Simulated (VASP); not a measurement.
# The cost of calculations on CaVAgO4

The system is a periodic cell of composition CaVAgO4. A run at the r²SCAN level (28 atoms, 3×4×3 k mesh) finished in 3.2 min in VASP, on one NVIDIA H100 GPU and 1 MPI rank on an Intel Xeon Platinum 8481C (Sapphire Rapids).

Cell: 28 atoms, space group Pnma, edges of 7.033, 5.867 and 9.386 Å, angles of 90°, 13.83 Å³ per atom. Single points with forces and stress, computed with VASP 6.6.1. Settings: plane waves to 520 eV with PAW (Ag, Ca_sv, O, V_sv); a 3×4×3 k mesh; no spin polarisation.
- PBE: 22 min with 1 MPI rank on an Intel Xeon Platinum 8259CL (Cascade Lake); gap 2.15 eV, pressure 3.3 GPa, largest force 0.160 eV/Å
- r²SCAN (also field gradients): 3.2 min on one NVIDIA H100 GPU and 1 MPI rank on an Intel Xeon Platinum 8481C (Sapphire Rapids); gap 2.46 eV, pressure 0.0 GPa, largest force 0.222 eV/Å

No ratio is drawn from the two times, since the runs differ in hardware and settings. From PBE to r²SCAN the gap goes from 2.15 to 2.46 eV. The time of r²SCAN includes a first step with PBE, which took 54 s.

Each step of the r²SCAN run was launched with `mpirun -np 1 vasp_std > vasp.out`.

Each time is the wall time of a single run on a host shared with other jobs, which makes it rough. Gaps are read on the k mesh, which can miss the band edges. The results hold for the settings shown, and need not be converged.
